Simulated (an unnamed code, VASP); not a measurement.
# CsH3O2: results and run times by method

The system is a crystal of composition CsH3O2. A relaxation of cell and atoms at the r²SCAN+rVV10 level (6 atoms, 6×6×6 k mesh) needed 40 min in VASP, with 1 MPI rank on an AMD EPYC 9R14 (Zen 4).

Starting cell: 6 atoms, space group P-3m1, edges of 4.185, 4.185 and 4.448 Å, angles of 90°, 90° and 120°, 11.24 Å³ per atom. Relaxation of cell and atoms, run with VASP 6.6.1. Settings: plane waves to 660 eV with PAW (Cs_sv, H, O); a 6×6×6 k mesh; no spin polarisation. r²SCAN+rVV10 took 40 min with 1 MPI rank on an AMD EPYC 9R14 (Zen 4). Result: relaxed volume 11.10 Å³/atom, gap 4.57 eV.

The time of r²SCAN+rVV10 includes a first relaxation with PBE, which took 1.7 min.

Starting cell: 6 atoms, space group P-3m1, edges of 5.181, 5.181 and 4.250 Å, angles of 90°, 90° and 120°, 16.47 Å³ per atom. Relaxation of cell and atoms, run with the unnamed code. Settings: plane waves to 420 eV with PAW; a 3×3×3 k mesh; no spin polarisation. PBE result: relaxed volume 11.80 Å³/atom, gap 4.09 eV.

Each step of the r²SCAN+rVV10 run was launched with `mpirun -np 1 vasp_std > vasp.out`.

Times are wall-clock times, each measured once on a host shared with other jobs, which makes it rough. Gaps are read on the k mesh, which can miss the band edges. Results belong to these settings; their convergence is not shown here.
